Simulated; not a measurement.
# SnF2 at 2 levels of theory: results, times and hardware

The system is a crystal of composition SnF2. A relaxation of cell and atoms at the r²SCAN+rVV10 level (6 atoms, 6×6×4 k mesh) finished in 1.8 min, on 2 threads of an Arm Neoverse V1.

Starting cell: 6 atoms, space group C2/c, edges of 4.575, 4.575 and 5.512 Å, angles of 99.1°, 99.1° and 67.4°, 17.43 Å³ per atom. Relaxation of cell and atoms, computed with an electronic-structure code. Settings: plane waves to 500 eV with PAW; a 6×6×4 k mesh; no spin polarisation. r²SCAN+rVV10 took 1.8 min on 2 threads of an Arm Neoverse V1. Result: relaxed volume 16.68 Å³/atom, gap 3.26 eV.

Starting cell: 6 atoms, space group P1, edges of 4.630, 4.553 and 5.450 Å, angles of 99.1°, 98.6° and 67.4°, 17.38 Å³ per atom. Relaxation of cell and atoms, computed with an electronic-structure code. Settings: plane waves to 420 eV with PAW; a 4×4×4 k mesh; no spin polarisation. PBEsol took 55 s on 2 threads of an Arm Neoverse V1. Result: relaxed volume 17.43 Å³/atom, gap 3.20 eV.

The r²SCAN+rVV10 run was launched with `dft run input.yaml --threads 2 --pin off --max-ram 2211MiB --backend cpu --events-out ev --progress --plain --runs-dir out`.

Times are wall-clock times, each measured once on a shared host, where other jobs can slow it. The times of the program are those of a development build of December 2026. Gaps are read on the k mesh, which can miss the band edges. The results hold for the settings shown, and need not be converged.
